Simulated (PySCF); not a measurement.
# How long does PBE0 take for C2H11N3Si2?

C2H11N3Si2 has 18 atoms, and is taken here as neutral and with spin multiplicity 1. An NMR calculation at the PBE0/pcSseg-1 level (188 basis functions) needed 27 s in PySCF, on 1 thread of an Arm Neoverse V2. Every run below took under a minute.

Neighbour distances include: Si–Si 2.59 Å, Si–N 1.72 to 1.75 Å, C–N 1.43 Å, C–C 1.52 Å. NMR calculations, computed with PySCF 2.14.0 (with in-house routines). Settings: pcSseg-1 (188 functions); density fitting. Hardware for each run: 1 thread of an Arm Neoverse V2.
- PBE0 (also field gradients): 27 s; mean C shielding 155.9 ppm, mean H shielding 29.10 ppm, HOMO–LUMO gap 6.65 eV
- ωB97X (also fields on a grid): 41 s; mean C shielding 159.4 ppm, mean H shielding 29.31 ppm, HOMO–LUMO gap 11.10 eV

No cost ratio is given, since the runs differ in settings.

Times are wall-clock times, each measured once on a host shared with other jobs, which makes it rough. The results hold for the settings shown, and need not be converged.
